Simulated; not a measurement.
How long does r²SCAN take for C6H4FNSe?

C6H4FNSe (SMILES C#Cc1cc(F)c(N)[se]1) has 13 atoms, and is taken here as neutral and with spin multiplicity 1. A run at the r²SCAN-D4/def2-SVP level (164 basis functions) needed 2.3 s, on 4 threads of an Arm Neoverse V2. Every run below took under ten seconds.

Neighbour distances include: C–Se 1.88 to 1.90 Å, C–F 1.36 Å, C–N 1.38 Å, C–C 1.20 to 1.41 Å. Single points, run with an electronic-structure code. Each one ran with 4 threads of an Arm Neoverse V2.

Method     Basis                     Energy (hartree)  Wall time  Notes
r²SCAN-D4  def2-SVP (164 functions)  −2786.31007       2.3 s      no search from other starts
HF         STO-3G (62 functions)     −2751.96032       0.30 s

No ratio is drawn from the two times, since the runs differ in settings.

The r²SCAN-D4/def2-SVP run was launched with:
    dft run input.yaml --threads 4 --pin off --max-ram 7830MiB --events-out events.jsonl --progress --plain --runs-dir runs

Each time is the wall time of a single run on a shared host, where other jobs can slow it. The program was a development build of December 2026, and later builds may differ in speed. Unless noted, its times include a search for a lower state from other starts. Results belong to these settings; their convergence is not shown here.
